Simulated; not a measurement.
# How long does PBE0 take for C3H9NOSi?

C3H9NOSi (SMILES CC=C(O)[SiH2]N) has 15 atoms, and is taken here as neutral and with spin multiplicity 1. A geometry optimisation at the PBE0-D4/STO-3G level (43 basis functions) needed 82 s, on 1 thread of an Intel Xeon Platinum 8488C (Sapphire Rapids).

Neighbour distances at the start include: Si–N 1.71 Å, Si–C 1.89 Å, C–O 1.30 Å, C–C 1.37 to 1.53 Å. Geometry optimisations, computed with an electronic-structure code. Settings: STO-3G (43 functions).

| Method | Energy (hartree) | Dipole (D) | Wall time | Hardware | Notes |
| --- | --- | --- | --- | --- | --- |
| revPBE-D4 | −532.56105 | 2.14 | 83 s | 1 thread, Arm Neoverse V1 | no search from other starts |
| PBE0-D4 | −532.27417 | 2.08 | 82 s | 1 thread, Intel Xeon Platinum 8488C (Sapphire Rapids) |  |

No ratio is drawn from the two times, since the runs differ in hardware and settings.

The PBE0-D4 run was launched with `dft run input.yaml --threads 1 --pin off --max-ram 2048MiB --backend cpu --events-out ev --progress --plain --runs-dir out`.

Each time is the wall time of a single run on a host shared with other jobs, which makes it rough. The program was a development build of December 2026, and later builds may differ in speed. Unless noted, its times include a search for a lower state from other starts. Results belong to these settings; their convergence is not shown here.
